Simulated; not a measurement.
GaAlSi2H3Cl at 2 levels of theory: results, times and hardware

GaAlSi2H3Cl has 8 atoms, and is taken here as neutral and with spin multiplicity 1. A run at the r²SCAN-D4/def2-SVP level (119 basis functions) finished in 3.3 s, on 2 threads of an Intel Xeon Platinum 8259CL (Cascade Lake). Every run below took under ten seconds.

Neighbour distances include: Ga–Cl 2.33 Å, Ga–Al 2.79 Å, Si–Si 2.28 Å, Al–Si 2.61 to 2.64 Å. Single points, run with an electronic-structure code. Hardware for each run: 2 threads of an Intel Xeon Platinum 8259CL (Cascade Lake).

Method     Basis                     Energy (hartree)  HOMO–LUMO gap (eV)  Wall time  Notes
r²SCAN-D4  def2-SVP (119 functions)  −3207.44278       1.34                3.3 s      no search from other starts
HF         STO-3G (57 functions)     −3167.22566       –                   5.1 s

No cost ratio is given, since the runs differ in settings.

The r²SCAN-D4/def2-SVP run was launched with:
    dft run input.yaml --threads 2 --pin off --max-ram 4350MiB --events-out events.jsonl --progress --plain --runs-dir runs

Times are wall-clock times, each measured once on a host shared with other jobs, which makes it rough. The program was a development build of December 2026, and later builds may differ in speed. Unless noted, its times include a search for a lower state from other starts. Results belong to these settings; their convergence is not shown here.
